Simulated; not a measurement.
# The cost of calculations on ZrRh2Cd

The system is a crystal of composition ZrRh2Cd. A relaxation of cell and atoms at the r²SCAN level (4 atoms, 12×12×12 k mesh) finished in 1.9 min, on 1 thread of an Arm Neoverse V1.

Starting cell: 4 atoms, space group Fm-3m, edges of 4.558 Å, angles of 60°, 16.74 Å³ per atom. Relaxations of cell and atoms, run with an electronic-structure code. Settings: a 12×12×12 k mesh; no spin polarisation. Each one ran with 1 thread of an Arm Neoverse V1.
- PBE (plane waves to 420 eV with PAW): 54 s; relaxed volume 17.01 Å³/atom, no gap
- r²SCAN (plane waves to 500 eV with PAW): 1.9 min; relaxed volume 16.65 Å³/atom, no gap

No cost ratio is given, since the runs differ in settings.

The r²SCAN run was launched with `dft run input.yaml --threads 1 --pin off --max-ram 2560MiB --backend cpu --events-out ev --progress --plain --runs-dir out`.

Each time is the wall time of a single run on a shared host, where other jobs can slow it. The times of the program are those of a development build of December 2026. The results hold for the settings shown, and need not be converged.
